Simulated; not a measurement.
# C2H4CuNO: results and run times by method

C2H4CuNO has 9 atoms, and is taken here as neutral and with spin multiplicity 3, which need not be its ground state. A run at the PBE0-D4/def2-TZVP level (193 basis functions) finished in 19 s, on 4 threads of an Arm Neoverse V1. Every run below took under five minutes.

Neighbour distances include: Cu–O 1.78 Å, Cu–C 1.80 Å, C–N 1.17 to 1.40 Å, O–H 0.96 Å. Single points, computed with an electronic-structure code. Settings: def2-TZVP (193 functions); unrestricted; no search from other starts. Each run used 4 threads of an Arm Neoverse V1.
- PBE-D4 (started from an earlier run): 12 s; energy −1848.59182 hartree
- r²SCAN-D4 (started from an earlier run): 79 s; energy −1848.94760 hartree
- PBE0-D4: 19 s; energy −1848.58399 hartree

No ratio to PBE-D4 is drawn for r²SCAN-D4 or PBE0-D4, because of different settings or a start from an earlier run.

The PBE0-D4 run was launched with `dft run in.yaml --threads 4 --pin off --events-out ev --progress --plain --max-ram 3916MiB`.

Each time is the wall time of a single run on a host shared with other jobs, which makes it rough. The times of the program are those of a development build of December 2026. The results hold for the settings shown, and need not be converged.
